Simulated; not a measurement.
TiSn2O6: results and run times by method

The system is a crystal of composition TiSn2O6. A run at the r²SCAN level (9 atoms, 10×10×6 k mesh) took 4.1 min, on 4 threads of an Intel Xeon Platinum 8259CL (Cascade Lake).

Cell: 9 atoms, space group Cm, edges of 7.588, 7.588 and 4.935 Å, angles of 92°, 92° and 23.9°, 12.80 Å³ per atom. Single points with forces and stress, computed with an electronic-structure code. Settings: no spin polarisation. Each run used 4 threads of an Intel Xeon Platinum 8259CL (Cascade Lake).

Method  Basis        k mesh   Gap (eV)  Pressure (GPa)  Largest force (eV/Å)  Wall time  Notes
PBE     PAW, 420 eV  6×6×4    1.87      0.0             0.004                 7.4 s
PBEsol  PAW, 420 eV  10×10×6  1.80      −5.5            0.296                 3.1 min    also bands on a path, DOS, Bader charges, populations and fields on a grid
r²SCAN  PAW, 500 eV  10×10×6  2.38      −6.4            0.422                 4.1 min    also bands on a path, DOS, Bader charges and populations

No ratio to PBE is drawn for r²SCAN, since the runs differ in settings.

The r²SCAN run was launched with:
    dft run input.yaml --threads 4 --pin off --max-ram 8192MiB --backend cpu --events-out ev --progress --plain --runs-dir out

Each time is the wall time of a single run on a shared host, where other jobs can slow it. The times of the program are those of a development build of December 2026. Gaps are read on the k mesh, which can miss the band edges. Results belong to these settings; their convergence is not shown here.
